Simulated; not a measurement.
Timings for C2H14Si3Sn: PBE, PBE0 and more

C2H14Si3Sn has 20 atoms, and is taken here with a charge of +1 and with spin multiplicity 2. A run at the PBE0-D4/def2-TZVP level (307 basis functions) took 2.5 min, on 4 threads of an Intel Xeon at 2.5 GHz. Every run below took under five minutes.

Neighbour distances include: Sn–Si 2.59 Å, Sn–C 2.20 Å, C–C 1.53 Å, Si–H 1.51 Å. Single points, run with an electronic-structure code. Settings: def2-TZVP (307 functions); unrestricted; no search from other starts; core potential. Each run used 4 threads of an Intel Xeon at 2.5 GHz.

Method   Energy (hartree)  Wall time  Notes
PBE-D4   −1166.57557       16 s       started from an earlier run
HF       −1163.77939       2.5 min    started from an earlier run
PBE0-D4  −1166.68543       2.5 min

No ratio to PBE-D4 is drawn for PBE0-D4, since the runs differ in settings.

The PBE0-D4 run was launched with:
    dft run in.yaml --threads 4 --pin off --events-out ev --progress --plain --max-ram 4787MiB

Each time is the wall time of a single run on a host shared with other jobs, which makes it rough. The program was a development build of December 2026, and later builds may differ in speed. Results belong to these settings; their convergence is not shown here.
